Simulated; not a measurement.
# NbB17N18: results and run times by method

The system is a supercell of composition NbB17N18. A run at the HSE06 level (36 atoms, 1×1×1 shifted k mesh) finished in 40 s, on one NVIDIA H100 GPU and 2 threads of an AMD EPYC 7R13 (Zen 3), building on an earlier run. Every run below took under a minute.

Cell: 36 atoms, edges of 7.465, 7.465 and 6.495 Å, angles of 90°, 90° and 120°, 8.71 Å³ per atom. Single points with forces, computed with an electronic-structure code. Settings: a 1×1×1 shifted k mesh; spin-polarised; total moment held. Hardware for each run: one NVIDIA H100 GPU and 2 threads of an AMD EPYC 7R13 (Zen 3).

| Method | Basis | Gap (eV) | Largest force (eV/Å) | Net moment (μB) | Wall time | Notes |
| --- | --- | --- | --- | --- | --- | --- |
| LDA | PAW (an earlier set), 420 eV | 0.44 | 0.423 | 2.00 | 15 s |  |
| PBE | PAW (an earlier set), 550 eV | 0.77 | 0.019 | 2.00 | 15 s |  |
| r²SCAN | PAW (an earlier set), 500 eV | 1.27 | 0.272 | 2.00 | 17 s |  |
| HSE06 | PAW (an earlier set), 420 eV | 2.07 | 0.351 | 2.00 | 40 s | started from an earlier run; also populations, field gradients and analysis of states |

No ratio to PBE is drawn for r²SCAN or HSE06, since the runs differ in settings. The gap is 1.63 eV wider with HSE06 than with LDA.

Times are wall-clock times, each measured once on a shared host, where other jobs can slow it. Other jobs may have used the GPU too. The times of the program are those of a development build of December 2026. With spin, its times can include a search for a lower state. Gaps lie between the cell's highest filled and lowest empty level on the k mesh. The 1×1×1 mesh is coarse, and a denser one would cost more. Results belong to these settings; their convergence is not shown here.
